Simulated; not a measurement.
# Si4O6F4 at 6 levels of theory: results, times and hardware

Si4O6F4 has 14 atoms, and is taken here as neutral and with spin multiplicity 1. A run at the MP2/def2-SVP level (212 basis functions) took 4.9 s, on 4 threads of an Arm Neoverse V2, building on an earlier run. Every run below took under a minute.

Neighbour distances: Si–F 1.60 Å, Si–O 1.67 Å. Single points, run with an electronic-structure code. Settings: no search from other starts; started from an earlier run. Each run used 4 threads of an Arm Neoverse V2.
- LDA (def2-TZVP, 458 functions): 6.5 s; energy −1999.77069 hartree, HOMO–LUMO gap 6.71 eV
- PBE-D4 (def2-TZVP, 458 functions): 11 s; energy −2008.60831 hartree, HOMO–LUMO gap 6.78 eV
- r²SCAN-D4 (def2-TZVP, 458 functions; also forces): 25 s; energy −2009.58254 hartree, HOMO–LUMO gap 7.76 eV
- HF (def2-TZVP, 458 functions): 22 s; energy −2004.03756 hartree, HOMO–LUMO gap 17.92 eV
- PBE0-D4 (def2-TZVP, 458 functions): 26 s; energy −2008.70474 hartree, HOMO–LUMO gap 9.62 eV
- MP2 (def2-SVP, 212 functions; 30 frozen orbitals): 4.9 s; energy −2004.61060 hartree, correlation energy −2.15008 hartree

No ratio to PBE-D4/def2-TZVP is drawn for r²SCAN-D4/def2-TZVP, PBE0-D4/def2-TZVP or MP2/def2-SVP, because of different settings or a start from an earlier run.

The MP2/def2-SVP run was launched with `dft run in.yaml --threads 4 --pin off --events-out ev --progress --plain --max-ram 6963MiB`.

Times are wall-clock times, each measured once on a host shared with other jobs, which makes it rough. The program was a development build of December 2026, and later builds may differ in speed. Results belong to these settings; their convergence is not shown here.
